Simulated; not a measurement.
# ZrS2 at 9 levels of theory: results, times and hardware

ZrS2 has 3 atoms, and is taken here as neutral and with spin multiplicity 3, which need not be its ground state. A run at the RPA@PBE/def2-TZVP level (114 basis functions) needed 2.2 s, on 4 threads of an Arm Neoverse V2, building on an earlier run.

Neighbour distances: Zr–S 2.40 Å, S–S 2.10 Å. Single points, computed with an electronic-structure code. Settings: def2-TZVP (114 functions); unrestricted; no search from other starts; core potential; started from an earlier run. Each one ran with 4 threads of an Arm Neoverse V2.

| Method | Energy (hartree) | Correlation energy (hartree) | Wall time | Notes |
| --- | --- | --- | --- | --- |
| PBE-D4 | −843.13899 | – | 3.2 s |  |
| revPBE-D4 | −843.36660 | – | 3.3 s |  |
| r²SCAN-D4 | −843.42670 | – | 8.5 s |  |
| BHLYP-D4 | −843.35630 | – | 4.8 s |  |
| CAM-B3LYP-D4 | −843.42043 | – | 6.0 s |  |
| ωB97X-V | −843.27717 | – | 29 s |  |
| PBE-QIDH | −842.90937 | – | 3.6 s | 10 frozen orbitals |
| MP2 | −842.21508 | −0.58920 | 1.1 s | 10 frozen orbitals |
| RPA@PBE | −842.53005 | −0.96126 | 2.2 s | 10 frozen orbitals |

No ratio to PBE-D4 is drawn for the higher levels, because of a start from an earlier run.

The RPA@PBE run was launched with `dft run in.yaml --threads 4 --pin off --events-out ev --progress --plain --max-ram 3916MiB`.

Each time is the wall time of a single run on a shared host, where other jobs can slow it. The times of the program are those of a development build of December 2026. Results belong to these settings; their convergence is not shown here.
